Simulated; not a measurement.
The cost of calculations on GeH2OF

GeH2OF has 5 atoms, and is taken here with a charge of −1 and with spin multiplicity 1. A run at the CCSD(T)/def2-TZVPPD level (168 basis functions) took 48 s, on 2 threads of an Intel Xeon Platinum 8259CL (Cascade Lake). Every run below took under a minute.

Neighbour distances: Ge–O 1.68 Å, Ge–H 1.66 Å, F–H 0.98 Å. No bond of normal length joins GeHO and HF, which come within 2.23 Å. Single points, computed with an electronic-structure code. Settings: def2-TZVPPD (168 functions). Hardware for each run: 2 threads of an Intel Xeon Platinum 8259CL (Cascade Lake).

Method     Energy (hartree)  Correlation energy (hartree)  HOMO–LUMO gap (eV)  Wall time  Notes
PBE-D4     −2252.92065       –                             –                   2.2 s
r²SCAN-D4  −2253.30809       –                             –                   2.9 s
B3LYP-D4   −2253.45618       –                             –                   3.2 s
PBE0-D4    −2252.95658       –                             4.02                3.2 s
ωB97M-V    −2253.22905       –                             –                   7.5 s
CCSD(T)    −2251.72742       −0.81929                      –                   48 s       11 frozen orbitals

On like hardware and at like settings, r²SCAN-D4 took about 1.3 times as long as PBE-D4, ωB97M-V about 3.5 times and CCSD(T) about 22 times.

The CCSD(T) run was launched with:
    dft run in.yaml --threads 2 --pin off --events-out ev --progress --plain --max-ram 4352MiB

Times are wall-clock times, each measured once on a host shared with other jobs, which makes it rough. The program was a development build of December 2026, and later builds may differ in speed. Unless noted, its times include a search for a lower state from other starts. The results hold for the settings shown, and need not be converged.
